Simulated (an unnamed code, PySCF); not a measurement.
Timings for C2H9NSi: LDA, CCSD(T) and more

C2H9NSi (SMILES CC[SiH2]N) has 13 atoms, and is taken here as neutral and with spin multiplicity 1. A run at the CCSD(T)/def2-TZVPP level (261 basis functions) needed 2.2 min in the unnamed code, on 4 threads of an Arm Neoverse V1.

Neighbour distances include: Si–N 1.72 Å, Si–C 1.87 Å, C–C 1.53 Å, Si–H 1.49 to 1.50 Å. Single points, run with the unnamed code. Each run used 4 threads of an Arm Neoverse V1.

Method      Basis                       Energy (hartree)  Correlation energy (hartree)  HOMO–LUMO gap (eV)  Dipole (D)  Wall time  Notes
LDA         def2-TZVPP (261 functions)  −423.56320        –                             5.57                –           1.2 s
BLYP-D4     def2-TZVPP (261 functions)  −425.90765        –                             5.57                –           1.9 s
B97M-V      def2-TZVPP (261 functions)  −425.88891        –                             6.25                –           8.5 s
r²SCAN-D4   def2-TZVPP (261 functions)  −425.86082        –                             6.51                1.05        4.7 s      also forces
HF          def2-TZVPD (235 functions)  −425.05476        –                             –                   –           13 s       unrestricted; scalar-relativistic
HSE06-D4    def2-TZVPP (261 functions)  −425.67191        –                             7.09                –           3.0 s
PBE0-D4     def2-TZVPP (261 functions)  −425.68756        –                             7.87                –           2.7 s
r²SCANh-D4  def2-TZVPP (261 functions)  −425.85478        –                             7.29                –           4.7 s
PBE-QIDH    def2-TZVPP (261 functions)  −425.58100        –                             –                   –           4.9 s      8 frozen orbitals
MP2         def2-QZVPP (511 functions)  −425.22373        −0.74870                      –                   –           23 s       8 frozen orbitals
RPA@PBE     def2-TZVPP (261 functions)  −425.62212        −1.20730                      –                   –           4.6 s      8 frozen orbitals
CCSD(T)     def2-TZVPP (261 functions)  −425.23849        −0.77956                      –                   –           2.2 min    8 frozen orbitals

With matching settings and hardware, PBE-QIDH/def2-TZVPP took about 4.1 times as long as LDA/def2-TZVPP, RPA@PBE/def2-TZVPP about 3.8 times and CCSD(T)/def2-TZVPP about 110 times. No ratio to LDA/def2-TZVPP is drawn for r²SCAN-D4/def2-TZVPP or MP2/def2-QZVPP, since the runs differ in settings.

Neighbour distances include: Si–N 1.72 Å, Si–C 1.87 Å, C–C 1.53 Å, Si–H 1.49 to 1.50 Å. Single points, computed with PySCF 2.14.0. Hardware for each run: 1 thread of an Intel Xeon at 2.5 GHz (Skylake/Cascade Lake).

Method   Basis                      Energy (hartree)  Correlation energy (hartree)  HOMO–LUMO gap (eV)  Dipole (D)  Notes
TPSS     6-311G** (134 functions)   −425.99333        –                             6.07                1.10        also forces
B3LYP    6-311G** (134 functions)   −425.97681        –                             7.46                1.09        also forces
MP2      def2-TZVP (184 functions)  −425.12934        −0.67441                      –                   –           8 frozen orbitals; also forces
CCSD(T)  3-21G (58 functions)       −422.50439        −0.40020                      –                   –           8 frozen orbitals

The CCSD(T)/def2-TZVPP run was launched with:
    dft run in.yaml --threads 4 --pin off --events-out ev --progress --plain --max-ram 10444MiB

Times are wall-clock times, each measured once on a shared host, where other jobs can slow it. The times of the unnamed code are those of a development build of December 2026. Unless noted, its times include a search for a lower state from other starts. Results belong to these settings; their convergence is not shown here.
